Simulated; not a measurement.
# The cost of calculations on Si3H4BrF

Si3H4BrF (SMILES F[Si][SiH]([SiH3])Br) has 9 atoms, and is taken here as neutral and with spin multiplicity 1. A run at the r²SCAN-D4/def2-SVP level (120 basis functions) finished in 2.2 s, on 2 threads of an Intel Xeon Platinum 8375C (Ice Lake). Every run below took under ten seconds.

Neighbour distances: Si–Br 2.32 Å, Si–Si 2.30 to 2.34 Å, Si–F 1.65 Å, Si–H 1.47 to 1.49 Å. Single points, run with an electronic-structure code. Hardware for each run: 2 threads of an Intel Xeon Platinum 8375C (Ice Lake).
- r²SCAN-D4 (def2-SVP, 120 functions; no search from other starts): 2.2 s; energy −3544.12008 hartree, HOMO–LUMO gap 2.04 eV
- HF (STO-3G, 54 functions): 0.53 s; energy −3501.87516 hartree

No ratio is drawn from the two times, since the runs differ in settings.

The r²SCAN-D4/def2-SVP run was launched with `dft run input.yaml --threads 2 --pin off --max-ram 4350MiB --events-out events.jsonl --progress --plain --runs-dir runs`.

Times are wall-clock times, each measured once on a host shared with other jobs, which makes it rough. The times of the program are those of a development build of December 2026. Unless noted, its times include a search for a lower state from other starts. Results belong to these settings; their convergence is not shown here.
